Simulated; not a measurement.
# What HF and r²SCAN cost for AlH2S2F

AlH2S2F has 6 atoms, and is taken here as neutral and with spin multiplicity 1. A run at the r²SCAN-D4/def2-SVP level (78 basis functions) took 2.0 s, on 2 threads of an Arm Neoverse V1. Every run below took under ten seconds.

Neighbour distances: S–S 1.93 Å, Al–S 2.50 to 2.52 Å, Al–F 1.65 Å, Al–H 1.57 Å. Single points, computed with an electronic-structure code. Hardware for each run: 2 threads of an Arm Neoverse V1.
- r²SCAN-D4 (def2-SVP, 78 functions; no search from other starts): 2.0 s; energy −1139.33050 hartree
- HF (STO-3G, 34 functions): 0.28 s; energy −1124.48708 hartree

No cost ratio is given, since the runs differ in settings.

The r²SCAN-D4/def2-SVP run was launched with `dft run input.yaml --threads 2 --pin off --max-ram 5220MiB --events-out events.jsonl --progress --plain --runs-dir runs`.

Times are wall-clock times, each measured once on a shared host, where other jobs can slow it. The times of the program are those of a development build of December 2026. Unless noted, its times include a search for a lower state from other starts. The results hold for the settings shown, and need not be converged.
